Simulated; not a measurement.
C14H17Ru at 7 levels of theory: results, times and hardware

C14H17Ru has 32 atoms, and is taken here with a charge of +1 and with spin multiplicity 1. A run at the CCSD(T)/def2-SVP level (312 basis functions) finished in 18 s, on one NVIDIA H100 GPU and 2 threads of an AMD EPYC 7R13 (Zen 3), building on an earlier run.

Neighbour distances: Ru–C 2.18 to 2.23 Å, C–C 1.43 to 1.50 Å, C–H 1.09 to 1.10 Å. Single points, run with an electronic-structure code. Settings: no search from other starts. Each run used one NVIDIA H100 GPU and 2 threads of an AMD EPYC 7R13 (Zen 3).

Method     Basis                      Energy (hartree)  Correlation energy (hartree)  HOMO–LUMO gap (eV)  Wall time  Notes
PBE-D4     def2-SVP (312 functions)   −637.46659        –                             3.96                2.4 s      core potential; started from an earlier run
r²SCAN-D4  def2-TZVP (576 functions)  −638.45807        –                             4.34                4.3 s      density fitting; core potential; started from an earlier run
HF         STO-3G (114 functions)     −4931.23835       –                             13.06               1.7 s
B3LYP-D4   def2-TZVP (576 functions)  −638.79441        –                             6.02                3.0 s      density fitting; core potential; started from an earlier run
PBE0-D4    def2-SVP (312 functions)   −637.49353        –                             6.58                2.4 s      core potential; started from an earlier run
MP2        def2-TZVP (576 functions)  −637.04858        −2.84894                      –                   4.7 s      14 frozen orbitals; core potential; started from an earlier run
CCSD(T)    def2-SVP (312 functions)   −636.12471        −2.52971                      –                   18 s       14 frozen orbitals; core potential; started from an earlier run

No ratio to PBE-D4/def2-SVP is drawn for the higher levels, because of different settings or a start from an earlier run.

The CCSD(T)/def2-SVP run was launched with:
    dft run in.yaml --threads 2 --pin off --events-out ev --progress --plain --max-ram 22528MiB --backend cuda --devices 0, --max-vram 18GiB

Each time is the wall time of a single run on a shared host, where other jobs can slow it. Other jobs may have used the GPU too. The times of the program are those of a development build of December 2026. Results belong to these settings; their convergence is not shown here.
